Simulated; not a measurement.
# Mg63ZrO64 at 3 levels of theory: results, times and hardware

The system is a supercell of composition Mg63ZrO64 with a charge of +2 per cell. A run at the HSE06 level (128 atoms, 1×1×1 k mesh) finished in 35 s, on one NVIDIA H100 GPU and 4 threads of an AMD EPYC 7R13 (Zen 3), building on an earlier run. Every run below took under a minute.

Cell: 128 atoms, edges of 12.033 Å, angles of 60°, 9.63 Å³ per atom. Single points with forces, run with an electronic-structure code. Settings: a 1×1×1 k mesh; no spin polarisation. Each one ran with one NVIDIA H100 GPU and 4 threads of an AMD EPYC 7R13 (Zen 3).
- PBE (plane waves to 420 eV with PAW (an earlier set); started from an earlier run): 3.1 s; gap 4.44 eV, largest force 0.001 eV/Å
- r²SCAN (plane waves to 500 eV with PAW (an earlier set)): 2.4 s; gap 4.93 eV, largest force 0.042 eV/Å
- HSE06 (plane waves to 420 eV with PAW (an earlier set); started from an earlier run; also populations and analysis of states): 35 s; gap 6.10 eV, largest force 0.232 eV/Å

No ratio to PBE is drawn for r²SCAN or HSE06, since the runs differ in settings. The gap is 1.66 eV wider with HSE06 than with PBE.

Each time is the wall time of a single run on a shared host, where other jobs can slow it. Other jobs may have used the GPU too. The times of the program are those of a development build of December 2026. Gaps lie between the cell's highest filled and lowest empty level on the k mesh. Results belong to these settings; their convergence is not shown here.
